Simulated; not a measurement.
What r²SCAN and HSE06 cost for Ti3Sn5O16

The system is a periodic cell of composition Ti3Sn5O16. A run at the HSE06 level (72 atoms, 1×1×1 k mesh) finished in 5.2 min, on 7 threads of an Arm Neoverse V2. Every run below took under ten minutes.

Cell: 72 atoms, space group P1, edges of 9.420, 9.413 and 9.351 Å, angles of 90°, 11.52 Å³ per atom. Single points with forces, populations and analysis of states, run with an electronic-structure code. Settings: a 1×1×1 k mesh; no spin polarisation. Each one ran with 7 threads of an Arm Neoverse V2.

Method  Basis        Gap (eV)  Largest force (eV/Å)  Wall time
r²SCAN  PAW, 500 eV  2.56      0.260                 32 s
HSE06   PAW, 420 eV  3.80      0.285                 5.2 min

No cost ratio is given, since the runs differ in settings.

Times are wall-clock times, each measured once on a shared host, where other jobs can slow it. The program was a development build of December 2026, and later builds may differ in speed. Gaps are read on the k mesh, which can miss the band edges. The results hold for the settings shown, and need not be converged.
